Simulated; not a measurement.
What PBE and CCSD(T) cost for CH5BNS

CH5BNS (SMILES C[NH2+]B=S) has 9 atoms, and is taken here with a charge of +1 and with spin multiplicity 1. A run at the CCSD(T)/def2-TZVPP level (205 basis functions) finished in 61 s, on 2 threads of an Arm Neoverse V1.

Neighbour distances include: B–S 1.58 Å, C–N 1.52 Å, B–N 1.49 Å, N–H 1.03 Å. Single points, run with an electronic-structure code. Settings: def2-TZVPP (205 functions). Hardware for each run: 2 threads of an Arm Neoverse V1.

Method     Energy (hartree)  Correlation energy (hartree)  HOMO–LUMO gap (eV)  Wall time  Notes
PBE-D4     −518.39782        –                             –                   2.2 s
r²SCAN-D4  −518.62770        –                             –                   4.8 s
B3LYP-D4   −518.76212        –                             –                   2.9 s
PBE0-D4    −518.44327        –                             7.29                3.0 s
ωB97M-V    −518.64853        –                             –                   9.0 s
CCSD(T)    −517.99623        −0.70918                      –                   61 s       8 frozen orbitals

At the same numerical settings on the same kind of machine, r²SCAN-D4 took about 2.2 times as long as PBE-D4, ωB97M-V about 4.1 times and CCSD(T) about 27 times.

The CCSD(T) run was launched with:
    dft run in.yaml --threads 2 --pin off --events-out ev --progress --plain --max-ram 4352MiB

Each time is the wall time of a single run on a shared host, where other jobs can slow it. The program was a development build of December 2026, and later builds may differ in speed. Unless noted, its times include a search for a lower state from other starts. Results belong to these settings; their convergence is not shown here.
